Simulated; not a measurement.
# The cost of calculations on C2H6NOSb

C2H6NOSb (SMILES CC(O)=[N][SbH2]) has 11 atoms, and is taken here as neutral and with spin multiplicity 1. A run at the CCSD(T)/def2-TZVPP level (258 basis functions) finished in 2.9 min, on 4 threads of an Intel Xeon Platinum 8488C (Sapphire Rapids).

Neighbour distances include: Sb–N 2.04 Å, C–O 1.35 Å, C–N 1.26 Å, C–C 1.50 Å. Single points, run with an electronic-structure code. Settings: core potential. Hardware for each run: 4 threads of an Intel Xeon Platinum 8488C (Sapphire Rapids).

| Method | Basis | Energy (hartree) | Correlation energy (hartree) | HOMO–LUMO gap (eV) | Dipole (D) | Wall time | Notes |
| --- | --- | --- | --- | --- | --- | --- | --- |
| PBE-D4 | def2-TZVPP (258 functions) | −449.88111 | – | 4.36 | 1.00 | 1.9 s | also forces |
| r²SCAN-D4 | def2-TZVPP (258 functions) | −450.10719 | – | 4.85 | 1.04 | 3.2 s | also forces |
| PBE0-D4 | def2-TZVPP (258 functions) | −449.89788 | – | 6.26 | – | 2.2 s |  |
| ωB97M-V | def2-TZVPP (258 functions) | −450.00210 | – | 10.03 | 1.14 | 7.5 s | also forces |
| ωB97X-V | def2-TZVPP (258 functions) | −450.03890 | – | 10.36 | – | 5.5 s |  |
| B2PLYP | def2-TZVPP (258 functions) | −449.75083 | – | – | – | 4.7 s | 8 frozen orbitals |
| MP2 | def2-QZVPP (490 functions) | −449.30318 | −1.42248 | – | – | 21 s | 8 frozen orbitals |
| CCSD(T) | def2-TZVPP (258 functions) | −449.06076 | −1.19207 | – | – | 2.9 min | 8 frozen orbitals |

At the same numerical settings on the same kind of machine, r²SCAN-D4/def2-TZVPP took about 1.7 times as long as PBE-D4/def2-TZVPP, and ωB97M-V/def2-TZVPP about 4.0 times. No ratio to PBE-D4/def2-TZVPP is drawn for the other higher levels, since the runs differ in settings.

The CCSD(T)/def2-TZVPP run was launched with `dft run in.yaml --threads 4 --pin off --events-out ev --progress --plain --max-ram 10444MiB`.

Each time is the wall time of a single run on a shared host, where other jobs can slow it. The program was a development build of December 2026, and later builds may differ in speed. Unless noted, its times include a search for a lower state from other starts. The results hold for the settings shown, and need not be converged.
